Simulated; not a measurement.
# Si3NH8F: results and run times by method

Si3NH8F (SMILES N[SiH](F)[SiH2][SiH3]) has 13 atoms, and is taken here as neutral and with spin multiplicity 1. A run at the CCSD(T)/def2-TZVPP level (300 basis functions) needed 2.7 min, on 4 threads of an Intel Xeon Platinum 8488C (Sapphire Rapids). Every run below took under five minutes.

Neighbour distances include: Si–Si 2.34 Å, Si–F 1.61 Å, Si–N 1.70 Å, Si–H 1.48 to 1.49 Å. Single points, run with an electronic-structure code. Each one ran with 4 threads of an Intel Xeon Platinum 8488C (Sapphire Rapids).

| Method | Basis | Energy (hartree) | Correlation energy (hartree) | HOMO–LUMO gap (eV) | Dipole (D) | Wall time | Notes |
| --- | --- | --- | --- | --- | --- | --- | --- |
| PBE-D4 | def2-TZVPP (300 functions) | −1027.46233 | – | 5.61 | 1.85 | 2.3 s | also forces |
| r²SCAN-D4 | def2-TZVPP (300 functions) | −1027.92687 | – | 6.17 | 1.85 | 3.8 s | also forces |
| PBE0-D4 | def2-TZVPP (300 functions) | −1027.55680 | – | 7.67 | – | 3.2 s |  |
| ωB97M-V | def2-TZVPP (300 functions) | −1027.94861 | – | 11.37 | 1.82 | 9.5 s | also forces |
| ωB97X-V | def2-TZVPP (300 functions) | −1027.89053 | – | 11.93 | – | 6.5 s |  |
| B2PLYP | def2-TZVPP (300 functions) | −1027.61242 | – | – | – | 5.5 s | 17 frozen orbitals |
| MP2 | def2-QZVPP (564 functions) | −1026.48713 | −0.90681 | – | – | 23 s | 17 frozen orbitals |
| CCSD(T) | def2-TZVPP (300 functions) | −1026.47778 | −0.93232 | – | – | 2.7 min | 17 frozen orbitals |

On like hardware and at like settings, r²SCAN-D4/def2-TZVPP took about 1.7 times as long as PBE-D4/def2-TZVPP, and ωB97M-V/def2-TZVPP about 4.1 times. No ratio to PBE-D4/def2-TZVPP is drawn for the other higher levels, since the runs differ in settings.

The CCSD(T)/def2-TZVPP run was launched with `dft run in.yaml --threads 4 --pin off --events-out ev --progress --plain --max-ram 10444MiB`.

Times are wall-clock times, each measured once on a shared host, where other jobs can slow it. The program was a development build of December 2026, and later builds may differ in speed. Unless noted, its times include a search for a lower state from other starts. The results hold for the settings shown, and need not be converged.
